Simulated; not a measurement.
# How long does r²SCAN take for Si2H3S?

Si2H3S (SMILES [SiH+]=[SiH]S) has 6 atoms, and is taken here with a charge of +1 and with spin multiplicity 1. A run at the r²SCAN-D4/def2-SVP level (69 basis functions) needed 3.3 s, on 1 thread of an Intel Xeon at 2.5 GHz (Skylake/Cascade Lake). Every run below took under ten seconds.

Neighbour distances: Si–S 2.14 Å, Si–Si 2.30 Å, S–H 1.33 Å, Si–H 1.48 to 1.50 Å. Single points, computed with an electronic-structure code. Each run used 1 thread of an Intel Xeon at 2.5 GHz (Skylake/Cascade Lake).

| Method | Basis | Energy (hartree) | Wall time | Notes |
| --- | --- | --- | --- | --- |
| r²SCAN-D4 | def2-SVP (69 functions) | −978.24098 | 3.3 s | no search from other starts |
| HF | STO-3G (30 functions) | −965.89071 | 0.41 s |  |

No cost ratio is given, since the runs differ in settings.

The r²SCAN-D4/def2-SVP run was launched with `dft run input.yaml --threads 1 --pin off --max-ram 2610MiB --events-out events.jsonl --progress --plain --runs-dir runs`.

Times are wall-clock times, each measured once on a host shared with other jobs, which makes it rough. The times of the program are those of a development build of December 2026. Unless noted, its times include a search for a lower state from other starts. The results hold for the settings shown, and need not be converged.
